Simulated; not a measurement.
BGeSiH4: results and run times by method

BGeSiH4 (SMILES [SiH3][BH][Ge]) has 7 atoms, and is taken here as neutral and with spin multiplicity 2. A run at the r²SCAN-D4/def2-SVP level (84 basis functions) needed 4.2 s, on 1 thread of an Intel Xeon Platinum 8375C (Ice Lake). Every run below took under ten seconds.

Neighbour distances: B–Ge 1.96 Å, B–Si 1.97 Å, Si–H 1.48 to 1.49 Å, B–H 1.18 Å. Single points, run with an electronic-structure code. Settings: unrestricted. Each one ran with 1 thread of an Intel Xeon Platinum 8375C (Ice Lake).

Method     Basis                    Energy (hartree)  Wall time  Notes
r²SCAN-D4  def2-SVP (84 functions)  −2393.23894       4.2 s      no search from other starts
HF         STO-3G (36 functions)    −2363.95824       1.2 s

No ratio is drawn from the two times, since the runs differ in settings.

The r²SCAN-D4/def2-SVP run was launched with:
    dft run input.yaml --threads 1 --pin off --max-ram 2610MiB --events-out events.jsonl --progress --plain --runs-dir runs

Times are wall-clock times, each measured once on a shared host, where other jobs can slow it. The times of the program are those of a development build of December 2026. Unless noted, its times include a search for a lower state from other starts. Results belong to these settings; their convergence is not shown here.
